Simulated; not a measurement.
# What PBE and CCSD(T) cost for C3H4F

C3H4F has 8 atoms, and is taken here with a charge of −1 and with spin multiplicity 1. A run at the CCSD(T)/def2-TZVPPD level (219 basis functions) finished in 1.7 min, on 2 threads of an Arm Neoverse V2. Every run below took under five minutes.

Neighbour distances: C–F 1.41 Å, C–C 1.24 Å, C–H 1.07 to 1.09 Å. No bond of normal length joins CH3F and C2H, which come within 2.83 Å. Single points, run with an electronic-structure code. Settings: def2-TZVPPD (219 functions). Each run used 2 threads of an Arm Neoverse V2.

| Method | Energy (hartree) | Correlation energy (hartree) | HOMO–LUMO gap (eV) | Wall time | Notes |
| --- | --- | --- | --- | --- | --- |
| PBE-D4 | −216.31010 | – | – | 2.1 s |  |
| r²SCAN-D4 | −216.44377 | – | – | 4.4 s |  |
| B3LYP-D4 | −216.58152 | – | – | 3.0 s |  |
| PBE0-D4 | −216.31647 | – | 5.11 | 2.8 s |  |
| ωB97M-V | −216.48348 | – | – | 9.0 s |  |
| CCSD(T) | −216.16000 | −0.81103 | – | 1.7 min | 4 frozen orbitals |

At the same numerical settings on the same kind of machine, r²SCAN-D4 took about 2.1 times as long as PBE-D4, ωB97M-V about 4.3 times and CCSD(T) about 49 times.

The CCSD(T) run was launched with `dft run in.yaml --threads 2 --pin off --events-out ev --progress --plain --max-ram 4352MiB`.

Each time is the wall time of a single run on a shared host, where other jobs can slow it. The times of the program are those of a development build of December 2026. Unless noted, its times include a search for a lower state from other starts. The results hold for the settings shown, and need not be converged.
